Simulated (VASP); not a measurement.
# The cost of calculations on CaSi23HO48

The system is a supercell of composition CaSi23HO48 with a charge of +1 per cell. A run at the r²SCAN level (73 atoms, 1×1×1 k mesh) needed 17 min in VASP, on one NVIDIA H100 GPU and 4 MPI ranks on an AMD EPYC 7R13 (Zen 3).

Cell: 73 atoms, edges of 10.042, 10.042 and 11.019 Å, angles of 90°, 90° and 120°, 13.18 Å³ per atom. Single points with forces, stress and populations, run with VASP 6.6.1. Settings: a 1×1×1 k mesh; spin-polarised; total moment held.

| Method | Basis | Largest force (eV/Å) | Net moment (μB) | Wall time | Hardware |
| --- | --- | --- | --- | --- | --- |
| PBE | PAW (Ca_sv, H, O, Si), 520 eV | 0.073 | 2.00 | 26 min | 1 MPI rank, Intel Xeon |
| r²SCAN | PAW (Ca_sv, H, O, Si), 580 eV | 0.746 | 2.00 | 17 min | 1 × NVIDIA H100 + 4 MPI ranks, AMD EPYC 7R13 (Zen 3) |

No ratio is drawn from the two times, since the runs differ in hardware and settings. The time of r²SCAN includes a first step with PBE, which took 7.1 min. A busy host probably lengthened the run of r²SCAN.

Each step of the r²SCAN run was launched with `mpirun -np 4 vasp_gam > vasp.out`.

Times are wall-clock times, each measured once on a host shared with other jobs, which makes it rough. Other jobs may have used the GPU too. The 1×1×1 mesh is coarse, and a denser one would cost more. The results hold for the settings shown, and need not be converged.
